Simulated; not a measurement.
# The cost of calculations on C8H11Ga

C8H11Ga has 20 atoms, and is taken here as neutral and with spin multiplicity 1. A run at the CCSD(T)/def2-TZVPP level (450 basis functions) finished in 94 s, on one NVIDIA H100 GPU and 2 threads of an AMD EPYC 7R13 (Zen 3), building on an earlier run.

Neighbour distances: Ga–C 1.98 Å, C–C 1.40 to 1.42 Å, C–H 1.10 to 1.11 Å. Single points, run with an electronic-structure code. Settings: no search from other starts. Each run used one NVIDIA H100 GPU and 2 threads of an AMD EPYC 7R13 (Zen 3).

| Method | Basis | Energy (hartree) | Correlation energy (hartree) | HOMO–LUMO gap (eV) | Dipole (D) | Wall time | Notes |
| --- | --- | --- | --- | --- | --- | --- | --- |
| PBE-D4 | def2-TZVP (362 functions) | −2235.74626 | – | 4.23 | – | 3.6 s | started from an earlier run |
| B97M-V | def2-TZVP (362 functions) | −2236.08439 | – | 4.48 | – | 3.5 s | started from an earlier run |
| r²SCAN-D4 | def2-TZVP (362 functions) | −2236.24744 | – | 4.57 | 0.11 | 5.0 s | started from an earlier run; also forces |
| HF | STO-3G (69 functions) | −2206.51533 | – | 11.43 | – | 3.0 s |  |
| HSE06-D4 | def2-TZVP (362 functions) | −2235.80185 | – | 5.24 | – | 2.8 s | started from an earlier run |
| r²SCANh-D4 | def2-TZVP (362 functions) | −2236.22326 | – | 5.23 | – | 2.8 s | started from an earlier run |
| ωB97M-V | def2-mTZVP (221 functions) | −2236.15024 | – | – | – | 7.0 s |  |
| MP2 | def2-TZVP (362 functions) | −2234.21265 | −1.50714 | – | – | 6.0 s | 17 frozen orbitals; started from an earlier run |
| RPA@PBE | def2-TZVP (362 functions) | −2235.01433 | −2.40468 | – | – | 6.0 s | 17 frozen orbitals; started from an earlier run |
| CCSD(T) | def2-TZVPP (450 functions) | −2234.36635 | −1.65694 | – | – | 94 s | 17 frozen orbitals; started from an earlier run |

No ratio to PBE-D4/def2-TZVP is drawn for the higher levels, because of different settings or a start from an earlier run.

The CCSD(T)/def2-TZVPP run was launched with `dft run in.yaml --threads 2 --pin off --events-out ev --progress --plain --max-ram 32768MiB --backend cuda --devices 0, --max-vram 18GiB`.

Each time is the wall time of a single run on a shared host, where other jobs can slow it. Other jobs may have used the GPU too. The times of the program are those of a development build of December 2026. The results hold for the settings shown, and need not be converged.
